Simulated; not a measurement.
# C6H8CoN2O8: results and run times by method

C6H8CoN2O8 has 25 atoms, and is taken here with a charge of −2 and with spin multiplicity 4, which need not be its ground state. A run at the MP2/def2-SVP level (295 basis functions) needed 35 s, on 8 threads of an Intel Xeon Platinum 8488C (Sapphire Rapids), building on an earlier run. Every run below took under five minutes.

Neighbour distances include: Co–O 2.04 to 2.09 Å, Co–N 2.24 Å, C–O 1.23 to 1.29 Å, C–N 1.44 Å. Single points, run with an electronic-structure code. Settings: unrestricted; no search from other starts; started from an earlier run. Hardware for each run: 8 threads of an Intel Xeon Platinum 8488C (Sapphire Rapids).

| Method | Basis | Energy (hartree) | Correlation energy (hartree) | Wall time | Notes |
| --- | --- | --- | --- | --- | --- |
| PBE-D4 | def2-TZVP (589 functions) | −2326.93648 | – | 21 s | density fitting; also forces |
| r²SCAN-D4 | def2-TZVP (589 functions) | −2327.69839 | – | 42 s | density fitting |
| HF | STO-3G (106 functions) | −2293.44223 | – | 13 s |  |
| PBE0-D4 | def2-TZVP (589 functions) | −2326.92669 | – | 90 s | density fitting |
| MP2 | def2-SVP (295 functions) | −2323.24828 | −2.88797 | 35 s | 21 frozen orbitals |

No ratio to PBE-D4/def2-TZVP is drawn for r²SCAN-D4/def2-TZVP, PBE0-D4/def2-TZVP or MP2/def2-SVP, since the runs differ in settings. The highest filled level lies above zero in at least one run, where the extra charge is then held only by the finite basis. ⟨S²⟩ of the unrestricted determinant reaches 5.15, against 3.75 for a pure spin state.

The MP2/def2-SVP run was launched with `dft run in.yaml --threads 8 --pin off --events-out ev --progress --plain --max-ram 19148MiB`.

Each time is the wall time of a single run on a shared host, where other jobs can slow it. The program was a development build of December 2026, and later builds may differ in speed. Results belong to these settings; their convergence is not shown here.
